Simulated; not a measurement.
The cost of calculations on C7H4F2O2

C7H4F2O2 (SMILES O=C(O)c1c(F)cccc1F) has 15 atoms, and is taken here as neutral and with spin multiplicity 1. A geometry optimisation at the PBE0-D4/def2-TZVP level (365 basis functions) finished in 2.6 min, on 4 threads of an Intel Xeon Platinum 8259CL (Cascade Lake).

Neighbour distances at the start include: C–F 1.34 Å, C–O 1.22 to 1.35 Å, C–C 1.40 to 1.50 Å, O–H 0.98 Å. Geometry optimisations, run with an electronic-structure code. Hardware for each run: 4 threads of an Intel Xeon Platinum 8259CL (Cascade Lake).

Method   Basis                      Energy (hartree)  Dipole (D)  Wall time
PBE-D4   def2-SVP (174 functions)   −618.18668        2.34        23 s
HF       6-31G* (173 functions)     −616.01306        3.09        61 s
PBE0-D4  def2-TZVP (365 functions)  −618.89554        2.69        2.6 min

No ratio to PBE-D4/def2-SVP is drawn for PBE0-D4/def2-TZVP, since the runs differ in settings.

The PBE0-D4/def2-TZVP run was launched with:
    dft run input.yaml --threads 4 --pin off --max-ram 10240MiB --backend cpu --events-out ev --progress --plain --runs-dir out

Times are wall-clock times, each measured once on a host shared with other jobs, which makes it rough. The times of the program are those of a development build of December 2026. Unless noted, its times include a search for a lower state from other starts. Results belong to these settings; their convergence is not shown here.
